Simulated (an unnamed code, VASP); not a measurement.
# Timings for YRhO3: PBE and r²SCAN

The system is a crystal of composition YRhO3. A run at the r²SCAN level (10 atoms, 6×6×3 k mesh) finished in 4.4 min in VASP, with 4 MPI ranks on an Intel Xeon Platinum 8559C (Emerald Rapids).

Starting cell: 10 atoms, space group Pm-3m, edges of 5.732 Å, angles of 60°, 13.32 Å³ per atom. Relaxation of cell and atoms, computed with the unnamed code. Further output: DOS, Bader charges, populations and fields on a grid. Settings: plane waves to 420 eV with PAW; a 5×5×5 k mesh; spin-polarised; symmetry off; started from an earlier run; PBE+U (U = 1.35 eV on Rh). Result: relaxed volume 12.28 Å³/atom, gap 1.33 eV.

Another cell: 10 atoms, space group Pm-3m, edges of 4.071, 4.071 and 8.143 Å, angles of 90°, 13.50 Å³ per atom. Single point with populations, run with VASP 6.6.1. Settings: plane waves to 660 eV with PAW (O, Rh_pv, Y_sv); a 6×6×3 k mesh; spin-polarised. r²SCAN took 4.4 min with 4 MPI ranks on an Intel Xeon Platinum 8559C (Emerald Rapids). Result: no gap, pressure −20.2 GPa.

The time of r²SCAN includes a first step with PBE, which took 80 s.

Each step of the r²SCAN run was launched with `mpirun -np 4 vasp_std > vasp.out`.

Each time is the wall time of a single run on a host shared with other jobs, which makes it rough. The unnamed code was a development build of December 2026. Gaps are read on the k mesh, which can miss the band edges. Some runs may not have reached the lowest state. Results belong to these settings; their convergence is not shown here.
